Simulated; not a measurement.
# Timings for C3H6BFSi: r²SCAN and PBE0

C3H6BFSi (SMILES F[SiH]1C=CBC1) has 12 atoms, and is taken here as neutral and with spin multiplicity 3, which need not be its ground state. A run at the PBE0/def2-SVPD level (175 basis functions) took 13 s, on 2 threads of an Intel Xeon at 2.7 GHz. Every run below took under a minute.

Neighbour distances include: Si–F 1.65 Å, Si–C 1.88 to 1.89 Å, C–C 1.37 Å, B–C 1.56 to 1.58 Å. Single point, run with an electronic-structure code. Settings: def2-SVPD (175 functions); unrestricted. PBE0 took 13 s on 2 threads of an Intel Xeon at 2.7 GHz. Result: energy −531.37604 hartree.

Another geometry was used too. Neighbour distances include: Si–F 1.62 Å, Si–C 1.88 to 1.90 Å, C–C 1.35 Å, B–C 1.55 to 1.58 Å. Single point, run with an electronic-structure code. Settings: def2-SVP (118 functions); unrestricted; no search from other starts. r²SCAN-D4 took 5.1 s on 2 threads of an Intel Xeon at 2.7 GHz. Result: energy −531.59405 hartree.

The PBE0/def2-SVPD run was launched with `dft run input.yaml --threads 2 --pin off --max-ram 4350MiB --events-out events.jsonl --progress --plain --runs-dir runs`.

Times are wall-clock times, each measured once on a host shared with other jobs, which makes it rough. The program was a development build of December 2026, and later builds may differ in speed. Unless noted, its times include a search for a lower state from other starts. Results belong to these settings; their convergence is not shown here.
